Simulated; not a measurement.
# Timings for C3HF2NS: r²SCAN, CCSD(T) and more

C3HF2NS (SMILES Fc1csc(F)n1) has 8 atoms, and is taken here as neutral and with spin multiplicity 1. A run at the CCSD(T)/def2-SVP level (107 basis functions) took 7.8 s, on 2 threads of an Intel Xeon 6975P-C (Granite Rapids). Every run below took under ten seconds.

Neighbour distances include: C–S 1.73 Å, C–F 1.31 Å, C–N 1.28 to 1.35 Å, C–C 1.36 Å. Single points, run with an electronic-structure code. Each run used 2 threads of an Intel Xeon 6975P-C (Granite Rapids).
- MP2 (def2-TZVPP, 242 functions; 11 frozen orbitals): 4.5 s; energy −766.49115 hartree, correlation energy −1.31837 hartree
- CCSD(T) (def2-SVP, 107 functions; 11 frozen orbitals): 7.8 s; energy −765.67866 hartree, correlation energy −1.09400 hartree

No ratio is drawn from the two times, since the runs differ in settings.

Another geometry was used too. Neighbour distances include: C–S 1.72 to 1.74 Å, C–F 1.31 to 1.32 Å, C–N 1.28 to 1.35 Å, C–C 1.36 Å. Single point, computed with an electronic-structure code. Settings: def2-SVP (107 functions); no search from other starts. r²SCAN-D4 took 1.0 s on 2 threads of an Intel Xeon 6975P-C (Granite Rapids). Result: energy −766.91938 hartree, HOMO–LUMO gap 4.65 eV.

The CCSD(T)/def2-SVP run was launched with `dft run input.yaml --threads 2 --pin off --max-ram 5220MiB --events-out events.jsonl --progress --plain --runs-dir runs`.

Each time is the wall time of a single run on a shared host, where other jobs can slow it. The program was a development build of December 2026, and later builds may differ in speed. Unless noted, its times include a search for a lower state from other starts. Results belong to these settings; their convergence is not shown here.
